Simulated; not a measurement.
The cost of calculations on C24H8CoN16

C24H8CoN16 has 49 atoms, and is taken here as neutral and with spin multiplicity 4, which need not be its ground state. A run at the MP2/def2-SVP level (631 basis functions) took 19 s, on one NVIDIA H100 GPU and 4 threads of an AMD EPYC 7R13 (Zen 3), building on an earlier run. Every run below took under a minute.

Neighbour distances: Co–N 1.93 Å, C–N 1.32 to 1.41 Å, C–C 1.41 to 1.47 Å, C–H 1.10 Å. Single points, run with an electronic-structure code. Settings: unrestricted; no search from other starts. Hardware for each run: one NVIDIA H100 GPU and 4 threads of an AMD EPYC 7R13 (Zen 3).

Method     Basis                       Energy (hartree)  Correlation energy (hartree)  Wall time  Notes
PBE-D4     def2-TZVP (1333 functions)  −3176.73230       –                             18 s       density fitting; started from an earlier run
revPBE-D4  def2-TZVP (1333 functions)  −3178.63871       –                             17 s       density fitting; started from an earlier run
B97M-V     def2-TZVP (1333 functions)  −3178.56863       –                             36 s       density fitting; started from an earlier run
r²SCAN-D4  def2-TZVP (1333 functions)  −3177.99734       –                             21 s       density fitting; started from an earlier run
HF         STO-3G (226 functions)      −3128.89710       –                             5.5 s
PBE0-D4    def2-TZVP (1333 functions)  −3176.70110       –                             29 s       density fitting; started from an earlier run
MP2        def2-SVP (631 functions)    −3170.14377       −5.55787                      19 s       45 frozen orbitals; started from an earlier run

No ratio to PBE-D4/def2-TZVP is drawn for the higher levels, because of different settings or a start from an earlier run. ⟨S²⟩ of the unrestricted determinant reaches 9.89, against 3.75 for a pure spin state.

The MP2/def2-SVP run was launched with:
    dft run in.yaml --threads 4 --pin off --events-out ev --progress --plain --max-ram 46080MiB --backend cuda --devices 0, --max-vram 37GiB

Times are wall-clock times, each measured once on a shared host, where other jobs can slow it. Other jobs may have used the GPU too. The program was a development build of December 2026, and later builds may differ in speed. The results hold for the settings shown, and need not be converged.
